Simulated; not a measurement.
What BLYP and CCSD(T) cost for C5H14N2

C5H14N2 (SMILES CN(C)CN(C)C) has 21 atoms, and is taken here as neutral and with spin multiplicity 1. A run at the CCSD(T)/def2-TZVPP level (413 basis functions) took 34 s, on one NVIDIA H100 GPU and 2 threads of an AMD EPYC 7R13 (Zen 3).

Neighbour distances: C–N 1.44 Å, C–H 1.09 to 1.11 Å. Single points, computed with an electronic-structure code. Each run used one NVIDIA H100 GPU and 2 threads of an AMD EPYC 7R13 (Zen 3).

Method     Basis                       Energy (hartree)  Correlation energy (hartree)  HOMO–LUMO gap (eV)  Dipole (D)  Wall time  Notes
BLYP-D4    def2-TZVPP (413 functions)  −308.42278        –                             5.10                –           2.5 s
revPBE-D4  def2-TZVPP (413 functions)  −308.50393        –                             5.24                –           2.8 s
B97M-V     def2-TZVPP (413 functions)  −308.53791        –                             5.70                –           4.3 s
r²SCAN-D4  def2-TZVPP (413 functions)  −308.36587        –                             6.09                0.50        3.7 s      also forces
HSE06-D4   def2-TZVPP (413 functions)  −308.17234        –                             6.54                –           5.5 s
LC-ωPBE    def2-TZVPP (413 functions)  −308.36844        –                             12.03               –           4.3 s
PBE0-D4    def2-TZVPP (413 functions)  −308.19192        –                             7.31                –           2.2 s
PBE-QIDH   def2-TZVPP (413 functions)  −308.13969        –                             –                   –           6.0 s      7 frozen orbitals
MP2        def2-QZVPP (819 functions)  −307.87916        −1.39503                      –                   –           8.0 s      7 frozen orbitals
RPA@PBE    def2-TZVPP (413 functions)  −308.56839        −2.17101                      –                   –           5.5 s      7 frozen orbitals
CCSD(T)    def2-TZVPP (413 functions)  −307.90243        −1.43303                      –                   –           34 s       7 frozen orbitals

No ratio to BLYP-D4/def2-TZVPP is drawn for the higher levels, because of different settings or a GPU on a shared host.

The CCSD(T)/def2-TZVPP run was launched with:
    dft run in.yaml --threads 2 --pin off --events-out ev --progress --plain --max-ram 22528MiB --backend cuda --devices 0, --max-vram 18GiB

Each time is the wall time of a single run on a host shared with other jobs, which makes it rough. Other jobs may have used the GPU too. The program was a development build of December 2026, and later builds may differ in speed. Unless noted, its times include a search for a lower state from other starts. Results belong to these settings; their convergence is not shown here.
